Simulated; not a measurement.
What PBE and HSE06 cost for Hf7AlO16

The system is a supercell of composition Hf7AlO16. A run at the HSE06 level (24 atoms, 1×1×1 shifted k mesh) took 46 s, on 8 threads of an Intel Xeon 6975P-C (Granite Rapids), building on an earlier run. Every run below took under a minute.

Cell: 24 atoms, edges of 7.192, 7.352 and 7.330 Å, angles of 58.7°, 60.8° and 60.5°, 11.41 Å³ per atom. Single points with forces, run with an electronic-structure code. Settings: a 1×1×1 shifted k mesh; spin-polarised; total moment held. Hardware for each run: 8 threads of an Intel Xeon 6975P-C (Granite Rapids).

Method  Basis                         Gap (eV)  Largest force (eV/Å)  Net moment (μB)  Wall time  Notes
PBE     PAW (an earlier set), 550 eV  0.34      0.026                 1.00             3.6 s
r²SCAN  PAW (an earlier set), 500 eV  0.70      0.472                 1.00             6.5 s
HSE06   PAW (an earlier set), 420 eV  1.90      0.906                 1.00             46 s       started from an earlier run; also populations, field gradients and analysis of states

No ratio to PBE is drawn for r²SCAN or HSE06, since the runs differ in settings.

The HSE06 run was launched with:
    dft run input.yaml --threads 8 --pin off --max-ram 18841MiB --backend cpu --events-out ev --progress --plain --runs-dir out

Each time is the wall time of a single run on a host shared with other jobs, which makes it rough. The times of the program are those of a development build of December 2026. With spin, its times can include a search for a lower state. Gaps lie between the cell's highest filled and lowest empty level on the k mesh. The 1×1×1 mesh is coarse, and a denser one would cost more. Results belong to these settings; their convergence is not shown here.
